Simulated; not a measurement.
C2H2NSi: results and run times by method

C2H2NSi has 6 atoms, and is taken here with a charge of −1 and with spin multiplicity 1. A run at the CCSD(T)/def2-TZVPPD level (193 basis functions) needed 55 s, on 2 threads of an Intel Xeon 6975P-C (Granite Rapids).

Neighbour distances: Si–C 1.72 to 1.84 Å, C–N 1.24 Å, N–H 1.03 Å, C–H 1.10 Å. Single points, computed with an electronic-structure code. Settings: def2-TZVPPD (193 functions). Hardware for each run: 2 threads of an Intel Xeon 6975P-C (Granite Rapids).

Method     Energy (hartree)  Correlation energy (hartree)  HOMO–LUMO gap (eV)  Wall time  Notes
PBE-D4     −421.28198        –                             –                   2.3 s
r²SCAN-D4  −421.47530        –                             –                   3.3 s
B3LYP-D4   −421.60442        –                             –                   2.4 s
PBE0-D4    −421.28864        –                             2.68                2.1 s
ωB97M-V    −421.49349        –                             –                   6.0 s
CCSD(T)    −420.85146        −0.72167                      –                   55 s       8 frozen orbitals

With matching settings and hardware, r²SCAN-D4 took about 1.5 times as long as PBE-D4, ωB97M-V about 2.7 times and CCSD(T) about 24 times. The highest filled level lies above zero in at least one run, where the extra charge is then held only by the finite basis.

The CCSD(T) run was launched with:
    dft run in.yaml --threads 2 --pin off --events-out ev --progress --plain --max-ram 4352MiB

Each time is the wall time of a single run on a shared host, where other jobs can slow it. The times of the program are those of a development build of December 2026. Unless noted, its times include a search for a lower state from other starts. The results hold for the settings shown, and need not be converged.
